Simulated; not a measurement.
# Timings for PHTeF: r²SCAN, CCSD(T) and more

PHTeF (SMILES F[Te][PH-]) has 4 atoms, and is taken here with a charge of −1 and with spin multiplicity 1. A run at the CCSD(T)/def2-TZVPPD level (164 basis functions) finished in 56 s, on 2 threads of an Arm Neoverse V2. Every run below took under a minute.

Neighbour distances: P–Te 2.38 Å, Te–F 2.13 Å, P–H 1.44 Å. Single points, computed with an electronic-structure code. Settings: core potential. Each one ran with 2 threads of an Arm Neoverse V2.

| Method | Basis | Energy (hartree) | Correlation energy (hartree) | HOMO–LUMO gap (eV) | Wall time | Notes |
| --- | --- | --- | --- | --- | --- | --- |
| PBE0 | def2-TZVPD (151 functions) | −709.73338 | – | 3.73 | 3.6 s | also forces |
| CCSD(T) | def2-TZVPPD (164 functions) | −708.75910 | −0.91271 | – | 56 s | 10 frozen orbitals |

No cost ratio is given, since the runs differ in settings.

Another geometry was used too. Neighbour distances: P–Te 2.34 Å, Te–F 2.22 Å, P–H 1.38 Å. Single point, computed with an electronic-structure code. Settings: def2-SVPD (90 functions); no search from other starts; core potential. r²SCAN-D4 took 1.4 s on 2 threads of an Arm Neoverse V2. Result: energy −709.74227 hartree, HOMO–LUMO gap 2.13 eV.

The CCSD(T)/def2-TZVPPD run was launched with `dft run input.yaml --threads 2 --pin off --max-ram 4350MiB --events-out events.jsonl --progress --plain --runs-dir runs`.

Each time is the wall time of a single run on a host shared with other jobs, which makes it rough. The times of the program are those of a development build of December 2026. Unless noted, its times include a search for a lower state from other starts. The results hold for the settings shown, and need not be converged.
